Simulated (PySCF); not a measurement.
# C4H4RbSe: results and run times by method

C4H4RbSe has 10 atoms, and is taken here with a charge of +1 and with spin multiplicity 1. A run at the PBE0-D3(BJ)/def2-TZVP level (229 basis functions) finished in 27 s in PySCF, on 1 thread of an Arm Neoverse N1. Every run below took under a minute.

Neighbour distances include: Rb–Se 3.59 Å, Rb–C 3.34 to 3.41 Å, C–Se 1.86 Å, C–C 1.37 to 1.43 Å. Single points, computed with PySCF 2.14.0 (with in-house routines). Settings: def2-TZVP (229 functions); density fitting; core potential. Each run used 1 thread of an Arm Neoverse N1.

| Method | Energy (hartree) | HOMO–LUMO gap (eV) | Wall time |
| --- | --- | --- | --- |
| PBE-D3(BJ) | −2579.81760 | 4.36 | 44 s |
| B97-2 | −2580.97925 | 5.92 | 27 s |
| LC-ωPBE | −2579.94933 | 10.30 | 52 s |
| PBE0-D3(BJ) | −2579.90814 | 6.21 | 27 s |

At the same numerical settings on the same kind of machine, PBE0-D3(BJ) took about 0.61 times as long as PBE-D3(BJ). A ratio under one can come from fewer iterations or a quieter host.

Times are wall-clock times, each measured once on a shared host, where other jobs can slow it. Results belong to these settings; their convergence is not shown here.
